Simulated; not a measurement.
LiAgF2: results and run times by method

The system is a crystal of composition LiAgF2. A run at the HSE06 level (8 atoms, 6×6×2 k mesh) needed 59 s, on 4 threads of an Arm Neoverse V1. Every run below took under five minutes.

Cell: 8 atoms, space group P6_3/mmc, edges of 2.940, 2.940 and 11.426 Å, angles of 90°, 90° and 120°, 10.69 Å³ per atom. Single points with forces, stress and bands on a path, run with an electronic-structure code. Settings: no spin polarisation. Each run used 4 threads of an Arm Neoverse V1.

Method  Basis        k mesh   Gap (eV)  Pressure (GPa)  Largest force (eV/Å)  Wall time  Notes
PBE     PAW, 420 eV  12×12×2  1.75      6.3             0.158                 4.2 s      also fields on a grid
r²SCAN  PAW, 500 eV  12×12×2  2.25      1.5             0.003                 5.7 s
HSE06   PAW, 420 eV  6×6×2    3.60      3.7             0.052                 59 s
PBE0    PAW, 420 eV  6×6×2    4.36      3.5             0.061                 58 s

No ratio to PBE is drawn for r²SCAN, HSE06 or PBE0, since the runs differ in settings.

Starting cell: 8 atoms, space group P6_3/mmc, edges of 2.968, 2.968 and 11.558 Å, angles of 90°, 90° and 120°, 11.02 Å³ per atom. Relaxation of cell and atoms, run with an electronic-structure code. Settings: plane waves to 500 eV with PAW; a 12×12×2 k mesh; no spin polarisation. r²SCAN+rVV10 took 32 s on 4 threads of an Arm Neoverse V1. Result: relaxed volume 10.69 Å³/atom, gap 2.21 eV.

The HSE06 run was launched with:
    dft run input.yaml --threads 4 --pin off --max-ram 5529MiB --backend cpu --events-out ev --progress --plain --runs-dir out

Times are wall-clock times, each measured once on a shared host, where other jobs can slow it. The program was a development build of December 2026, and later builds may differ in speed. Gaps are read on the k mesh, which can miss the band edges. The results hold for the settings shown, and need not be converged.
